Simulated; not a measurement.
# TiSnO4 at 2 levels of theory: results, times and hardware

The system is a crystal of composition TiSnO4. A relaxation of cell and atoms at the r²SCAN level (12 atoms, 6×6×6 k mesh) needed 79 s, on 2 threads of an Intel Xeon Platinum 8488C (Sapphire Rapids). Every run below took under five minutes.

Starting cell: 12 atoms, space group Cmmm, edges of 5.600 Å, angles of 107.6°, 107.6° and 113.3°, 11.22 Å³ per atom. Relaxation of cell and atoms, run with an electronic-structure code. Settings: plane waves to 500 eV with PAW; a 6×6×6 k mesh; no spin polarisation. r²SCAN took 79 s on 2 threads of an Intel Xeon Platinum 8488C (Sapphire Rapids). Result: relaxed volume 11.25 Å³/atom, gap 2.21 eV.

Starting cell: 12 atoms, space group Cmmm, edges of 5.661 Å, angles of 107.5°, 107.5° and 113.6°, 11.59 Å³ per atom. Relaxation of cell and atoms, computed with an electronic-structure code. Settings: plane waves to 420 eV with PAW; a 6×6×6 k mesh; no spin polarisation. PBE took 31 s on 2 threads of an Intel Xeon 6975P-C (Granite Rapids). Result: relaxed volume 11.62 Å³/atom, gap 1.65 eV.

The r²SCAN run was launched with `dft run input.yaml --threads 2 --pin off --max-ram 5120MiB --backend cpu --events-out ev --progress --plain --runs-dir out`.

Each time is the wall time of a single run on a host shared with other jobs, which makes it rough. The program was a development build of December 2026, and later builds may differ in speed. Gaps are read on the k mesh, which can miss the band edges. Results belong to these settings; their convergence is not shown here.
